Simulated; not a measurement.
# How long does BHLYP take for GeH4O2F2?

GeH4O2F2 has 9 atoms, and is taken here as neutral and with spin multiplicity 1. A geometry optimisation at the BHLYP/def2-SVP level (108 basis functions) needed 20 s, on 4 threads of an Intel Xeon 6975P-C (Granite Rapids). Every run below took under a minute.

Neighbour distances at the start: Ge–F 1.70 Å, Ge–O 1.72 to 1.73 Å, O–H 0.96 Å, H–H 0.72 Å. No bond of normal length joins GeH2O2F2 and H2, which come within 2.13 Å. Geometry optimisation, run with an electronic-structure code. Settings: def2-SVP (108 functions). BHLYP took 20 s on 4 threads of an Intel Xeon 6975P-C (Granite Rapids). Result: energy −2428.92534 hartree, dipole 2.73 D.

Neighbour distances at the start: Ge–F 1.71 to 1.75 Å, Ge–O 1.76 Å, O–H 0.98 Å, H–H 0.72 Å. No bond of normal length joins GeH2O2F2 and H2, which come within 2.13 Å. Geometry optimisation, run with an electronic-structure code. Settings: def2-SVP (108 functions). PBE took 45 s on 2 threads of an Arm Neoverse V2. Result: energy −2428.43201 hartree, dipole 0.30 D.

The BHLYP run was launched with `dft run input.yaml --threads 4 --pin off --max-ram 5120MiB --backend cpu --events-out ev --progress --plain --runs-dir out`.

Each time is the wall time of a single run on a shared host, where other jobs can slow it. The program was a development build of December 2026, and later builds may differ in speed. Unless noted, its times include a search for a lower state from other starts. The results hold for the settings shown, and need not be converged.
